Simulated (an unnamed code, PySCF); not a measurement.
# How long does PBE0 take for C4H8F2Se?

C4H8F2Se (SMILES C[Se]C(F)CCF) has 15 atoms, and is taken here as neutral and with spin multiplicity 1. A TDDFT calculation at the PBE0/def2-SVPD level (231 basis functions) took 33 s in PySCF, on 1 thread of an Intel Xeon 6975P-C (Granite Rapids).

Neighbour distances: C–Se 1.95 to 1.99 Å, C–F 1.37 Å, C–C 1.52 Å, C–H 1.09 to 1.10 Å. TDDFT calculations with polarisability, run with PySCF 2.14.0 (with in-house routines). Settings: def2-SVPD (231 functions); density fitting. Hardware for each run: 1 thread of an Intel Xeon 6975P-C (Granite Rapids).
- OPBE (1 singlet and 5 triplets; continuum solvent, benzene): 19 s; lowest singlet excitation 4.63 eV, HOMO–LUMO gap 4.52 eV
- PBE0 (6 singlets and 2 triplets; also fields on a grid): 33 s; lowest singlet excitation 4.75 eV, HOMO–LUMO gap 6.31 eV

No ratio is drawn from the two times, since the runs differ in settings.

Another geometry was used too. Neighbour distances: C–Se 1.95 to 1.98 Å, C–F 1.37 Å, C–C 1.52 Å, C–H 1.09 to 1.10 Å. Single point, run with the unnamed code. Settings: def2-SVP (156 functions); no search from other starts; r²SCAN-D4. Result: energy −2757.71602 hartree.

The r²SCAN-D4/def2-SVP run was launched with `dft run input.yaml --threads 4 --pin off --max-ram 7830MiB --events-out events.jsonl --progress --plain --runs-dir runs`.

Each time is the wall time of a single run on a host shared with other jobs, which makes it rough. The unnamed code was a development build of December 2026. Results belong to these settings; their convergence is not shown here.
